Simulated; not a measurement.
# C5H5ClOSi: results and run times by method

C5H5ClOSi (SMILES O=CC1=CC=C[SiH]1Cl) has 13 atoms, and is taken here as neutral and with spin multiplicity 1. A run at the CCSD(T)/def2-SVP level (145 basis functions) needed 83 s, on 2 threads of an Intel Xeon at 2.5 GHz (Skylake/Cascade Lake). Every run below took under five minutes.

Neighbour distances include: Si–Cl 2.07 Å, Si–C 1.88 Å, C–O 1.22 Å, C–C 1.36 to 1.48 Å. Single points, computed with an electronic-structure code. Each one ran with 2 threads of an Intel Xeon at 2.5 GHz (Skylake/Cascade Lake).

| Method | Basis | Energy (hartree) | Correlation energy (hartree) | Wall time | Notes |
| --- | --- | --- | --- | --- | --- |
| MP2 | def2-TZVPP (340 functions) | −1016.99458 | −1.30471 | 53 s | 16 frozen orbitals |
| CCSD(T) | def2-SVP (145 functions) | −1016.26577 | −1.14117 | 83 s | 16 frozen orbitals |

No cost ratio is given, since the runs differ in settings.

Another geometry was used too. Neighbour distances include: Si–Cl 2.00 Å, Si–C 1.90 Å, C–O 1.21 Å, C–C 1.34 to 1.45 Å. Single point, run with an electronic-structure code. Settings: def2-SVP (145 functions); no search from other starts. r²SCAN-D4 took 7.2 s on 2 threads of an Intel Xeon at 2.5 GHz (Skylake/Cascade Lake). Result: energy −1017.82689 hartree, HOMO–LUMO gap 2.49 eV.

The CCSD(T)/def2-SVP run was launched with `dft run input.yaml --threads 2 --pin off --max-ram 5220MiB --events-out events.jsonl --progress --plain --runs-dir runs`.

Times are wall-clock times, each measured once on a host shared with other jobs, which makes it rough. The times of the program are those of a development build of December 2026. Unless noted, its times include a search for a lower state from other starts. Results belong to these settings; their convergence is not shown here.
